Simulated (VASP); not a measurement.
# What PBE and r²SCAN cost for LiFeS

The system is a crystal of composition LiFeS. A run at the r²SCAN level (6 atoms, 6×6×4 k mesh) finished in 7.0 min in VASP, with 1 MPI rank on an AMD EPYC (Zen 5).

Cell: 6 atoms, space group P4/nmm, edges of 4.140, 4.140 and 5.967 Å, angles of 90°, 17.04 Å³ per atom. Single points with forces, stress and fields on a grid, run with VASP 6.6.1.

| Method | Basis | k mesh | Gap (eV) | Pressure (GPa) | Largest force (eV/Å) | Net moment (μB) | Wall time | Hardware | Notes |
| --- | --- | --- | --- | --- | --- | --- | --- | --- | --- |
| PBE | PAW (Fe, Li_sv, S), 520 eV | 4×4×3 | none | – | 0.055 | 6.04 | 57 s | 1 MPI rank, AMD EPYC 9R45 (Zen 5) | spin-polarised; also populations |
| r²SCAN | PAW (Fe, Li_sv, S), 830 eV | 6×6×4 | none | −19.0 | 2.261 | – | 7.0 min | 1 MPI rank, AMD EPYC (Zen 5) | no spin polarisation |

No ratio is drawn from the two times, since the runs differ in hardware and settings. The time of r²SCAN includes a first step with PBE, which took 1.8 min. A busy host probably lengthened the run of PBE.

Each step of the r²SCAN run was launched with `mpirun -np 1 vasp_std > vasp.out`.

Times are wall-clock times, each measured once on a host shared with other jobs, which makes it rough. Results belong to these settings; their convergence is not shown here.
